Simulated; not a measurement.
# Timings for C10H6CrF12O6: PBE, RPA@PBE and more

C10H6CrF12O6 has 35 atoms, and is taken here as neutral and with spin multiplicity 3, which need not be its ground state. A run at the RPA@PBE/def2-SVP level (453 basis functions) finished in 21 s, on one NVIDIA H100 GPU and 2 threads of an AMD EPYC 7R13 (Zen 3), building on an earlier run.

Neighbour distances include: Cr–O 1.92 to 2.07 Å, C–F 1.35 to 1.36 Å, C–O 1.29 Å, C–C 1.40 to 1.53 Å. Single points, run with an electronic-structure code. Settings: unrestricted; no search from other starts; started from an earlier run. Each one ran with one NVIDIA H100 GPU and 2 threads of an AMD EPYC 7R13 (Zen 3).

| Method | Basis | Energy (hartree) | Correlation energy (hartree) | Wall time | Notes |
| --- | --- | --- | --- | --- | --- |
| LDA | def2-TZVP (949 functions) | −3063.33376 | – | 12 s | density fitting |
| PBE-D4 | def2-TZVP (949 functions) | −3077.48846 | – | 17 s | density fitting |
| B97M-V | def2-TZVP (949 functions) | −3078.90964 | – | 25 s | density fitting |
| r²SCAN-D4 | def2-TZVP (949 functions) | −3078.81229 | – | 19 s | density fitting |
| HF | def2-TZVP (949 functions) | −3068.94295 | – | 16 s | density fitting |
| PBE0-D4 | def2-TZVP (949 functions) | −3077.45211 | – | 21 s | density fitting |
| MP2 | def2-SVP (453 functions) | −3071.16535 | −4.83977 | 23 s | 33 frozen orbitals |
| RPA@PBE | def2-SVP (453 functions) | −3073.21944 | −7.33211 | 21 s | 33 frozen orbitals |

No ratio to PBE-D4/def2-TZVP is drawn for the higher levels, because of different settings or a start from an earlier run. ⟨S²⟩ of the unrestricted determinant reaches 3.17, against 2.00 for a pure spin state.

The RPA@PBE/def2-SVP run was launched with `dft run in.yaml --threads 2 --pin off --events-out ev --progress --plain --max-ram 32768MiB --backend cuda --devices 0, --max-vram 18GiB`.

Each time is the wall time of a single run on a shared host, where other jobs can slow it. Other jobs may have used the GPU too. The times of the program are those of a development build of December 2026. Results belong to these settings; their convergence is not shown here.
